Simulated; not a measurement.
# The cost of calculations on C5H9N3

C5H9N3 (SMILES Cc1nnn(C)c1C) has 17 atoms, and is taken here as neutral and with spin multiplicity 1. A run at the r²SCAN-D4/def2-SVP level (157 basis functions) finished in 0.68 s, on 4 threads of an AMD EPYC 9R45 (Zen 5). Every run below took under ten seconds.

Neighbour distances: N–N 1.28 to 1.33 Å, C–N 1.35 to 1.43 Å, C–C 1.39 to 1.49 Å, C–H 1.09 Å. Single points, computed with an electronic-structure code. Each run used 4 threads of an AMD EPYC 9R45 (Zen 5).

| Method | Basis | Energy (hartree) | Wall time | Notes |
| --- | --- | --- | --- | --- |
| r²SCAN-D4 | def2-SVP (157 functions) | −359.70815 | 0.68 s | no search from other starts |
| HF | STO-3G (49 functions) | −353.46969 | 0.12 s |  |

No ratio is drawn from the two times, since the runs differ in settings.

The r²SCAN-D4/def2-SVP run was launched with `dft run input.yaml --threads 4 --pin off --max-ram 7830MiB --events-out events.jsonl --progress --plain --runs-dir runs`.

Times are wall-clock times, each measured once on a shared host, where other jobs can slow it. The program was a development build of December 2026, and later builds may differ in speed. Unless noted, its times include a search for a lower state from other starts. The results hold for the settings shown, and need not be converged.
